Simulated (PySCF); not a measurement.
Timings for C3H8Ge: LDA, PBE0 and more

C3H8Ge (SMILES [CH2]=[Ge]([CH3])[CH3]) has 12 atoms, and is taken here as neutral and with spin multiplicity 1. A run at the PBE0-D3(BJ)/ma-def2-TZVP level (205 basis functions) finished in 14 s in PySCF, on 1 thread of an Arm Neoverse V1.

Neighbour distances: Ge–C 1.77 to 1.94 Å, C–H 1.09 to 1.10 Å. Single points, run with PySCF 2.14.0 (with in-house routines). Settings: ma-def2-TZVP (205 functions); density fitting. Each one ran with 1 thread of an Arm Neoverse V1.

Method       Energy (hartree)  HOMO–LUMO gap (eV)  Dipole (D)  Wall time
LDA          −2191.85168       3.66                1.93        20 s
BLYP-D3(BJ)  −2196.14098       3.66                1.89        24 s
HF           −2193.62003       9.04                2.40        4.2 s
LC-ωPBE      −2195.78627       9.47                2.26        26 s
PBE0-D3(BJ)  −2195.73280       5.46                2.06        14 s

At the same numerical settings on the same kind of machine, LC-ωPBE took about 1.3 times as long as LDA. No ratio to LDA is drawn for PBE0-D3(BJ), because of possibly different loads on the hosts.

Times are wall-clock times, each measured once on a host shared with other jobs, which makes it rough. The results hold for the settings shown, and need not be converged.
